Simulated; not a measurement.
# Timings for C5H5F3O2: r²SCAN, CCSD(T) and more

C5H5F3O2 (SMILES O=CC1(C(F)(F)F)CCO1) has 15 atoms, and is taken here as neutral and with spin multiplicity 1. A run at the CCSD(T)/def2-SVP level (165 basis functions) needed 3.1 min, on 2 threads of an Intel Xeon at 2.7 GHz.

Neighbour distances: C–F 1.34 Å, C–O 1.20 to 1.45 Å, C–C 1.53 to 1.54 Å, C–H 1.10 to 1.12 Å. Single points, computed with an electronic-structure code. Each run used 2 threads of an Intel Xeon at 2.7 GHz.

| Method | Basis | Energy (hartree) | Correlation energy (hartree) | Wall time | Notes |
| --- | --- | --- | --- | --- | --- |
| MP2 | def2-TZVPP (380 functions) | −642.52377 | −2.00429 | 28 s | 10 frozen orbitals |
| CCSD(T) | def2-SVP (165 functions) | −641.41362 | −1.66499 | 3.1 min | 10 frozen orbitals |

No ratio is drawn from the two times, since the runs differ in settings.

Another geometry was used too. Neighbour distances: C–F 1.34 Å, C–O 1.19 to 1.44 Å, C–C 1.53 to 1.54 Å, C–H 1.09 to 1.10 Å. Single point, computed with an electronic-structure code. Settings: def2-SVP (165 functions); no search from other starts. r²SCAN-D4 took 3.6 s on 2 threads of an Intel Xeon at 2.7 GHz. Result: energy −642.67984 hartree, HOMO–LUMO gap 3.95 eV.

The CCSD(T)/def2-SVP run was launched with `dft run input.yaml --threads 2 --pin off --max-ram 5220MiB --events-out events.jsonl --progress --plain --runs-dir runs`.

Times are wall-clock times, each measured once on a shared host, where other jobs can slow it. The program was a development build of December 2026, and later builds may differ in speed. Unless noted, its times include a search for a lower state from other starts. The results hold for the settings shown, and need not be converged.
